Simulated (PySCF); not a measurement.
# How long does B3LYP take for C2H6Cl2OSi?

C2H6Cl2OSi (SMILES CO[SiH](Cl)CCl) has 12 atoms, and is taken here as neutral and with spin multiplicity 1. An NMR calculation at the B3LYP/pcSseg-1 level (153 basis functions) needed 15 s in PySCF, on 1 thread of an Arm Neoverse V1.

Neighbour distances include: Si–Cl 2.07 Å, C–Cl 1.79 Å, Si–O 1.64 Å, Si–C 1.87 Å. NMR calculations, run with PySCF 2.14.0 (with in-house routines). Settings: pcSseg-1 (153 functions); density fitting. Each one ran with 1 thread of an Arm Neoverse V1.
- OPBE: 21 s; mean C shielding 142.4 ppm, mean H shielding 27.54 ppm, HOMO–LUMO gap 6.11 eV
- PBE: 21 s; mean C shielding 135.7 ppm, mean H shielding 27.46 ppm, HOMO–LUMO gap 6.00 eV
- B3LYP: 15 s; mean C shielding 135.4 ppm, mean H shielding 27.75 ppm, HOMO–LUMO gap 7.97 eV
- BHandHLYP: 16 s; mean C shielding 142.2 ppm, mean H shielding 27.91 ppm, HOMO–LUMO gap 10.86 eV
- PBE0: 15 s; mean C shielding 141.7 ppm, mean H shielding 27.64 ppm, HOMO–LUMO gap 8.45 eV

At the same numerical settings on the same kind of machine, PBE0 took about 0.70 times as long as PBE. A ratio under one can come from fewer iterations or a quieter host.

Times are wall-clock times, each measured once on a shared host, where other jobs can slow it. The results hold for the settings shown, and need not be converged.
